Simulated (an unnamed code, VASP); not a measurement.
How long does HSE06 take for ZrTiSe4?

The system is a crystal of composition ZrTiSe4. A run at the HSE06 level (6 atoms, 2×4×2 k mesh) needed 1.8 min in the unnamed code, on one NVIDIA H100 GPU and 2 threads of an AMD EPYC 7R13 (Zen 3).

Cell: 6 atoms, space group P2/m, edges of 6.107, 3.684 and 6.361 Å, angles of 90°, 23.85 Å³ per atom. Single points with forces, stress and bands on a path, computed with the unnamed code. Settings: no spin polarisation.

Method  Basis        k mesh  Gap (eV)  Pressure (GPa)  Largest force (eV/Å)  Wall time  Hardware
PBE     PAW, 420 eV  4×8×4   none      1.5             0.169                 12 s       2 threads, AMD EPYC 7R13 (Zen 3)
r²SCAN  PAW, 500 eV  4×8×4   0.03      0.9             0.037                 23 s       2 threads, AMD EPYC 7R13 (Zen 3)
HSE06   PAW, 420 eV  2×4×2   0.37      0.6             0.178                 1.8 min    1 × NVIDIA H100 + 2 threads, AMD EPYC 7R13 (Zen 3)
PBE0    PAW, 420 eV  2×4×2   1.02      0.6             0.177                 41 s       1 × NVIDIA H100 + 2 threads, AMD EPYC 7R13 (Zen 3)

No ratio to PBE is drawn for r²SCAN, HSE06 or PBE0, since the runs differ in hardware or settings.

Starting cell: 6 atoms, space group P2/m, edges of 6.100, 3.669 and 6.200 Å, angles of 90°, 23.13 Å³ per atom. Relaxations of cell and atoms, run with VASP 6.6.1. Settings: a 4×6×4 k mesh; no spin polarisation.

Method  Basis                           Relaxed volume (Å³/atom)  Gap (eV)  Hardware
PBEsol  PAW (Se, Ti_sv, Zr_sv), 600 eV  23.09                     none      1 MPI rank, AMD EPYC 7R13 (Zen 3)
r²SCAN  PAW (Se, Ti_sv, Zr_sv), 550 eV  24.66                     0.13      1 MPI rank, AMD EPYC (Zen 5)

Each step of the r²SCAN (VASP) run was launched with:
    mpirun -np 1 vasp_std > vasp.out

Times are wall-clock times, each measured once on a host shared with other jobs, which makes it rough. Other jobs may have used the GPU too. The unnamed code was a development build of December 2026, and later builds may differ in speed. Gaps are read on the k mesh, which can miss the band edges. The results hold for the settings shown, and need not be converged.
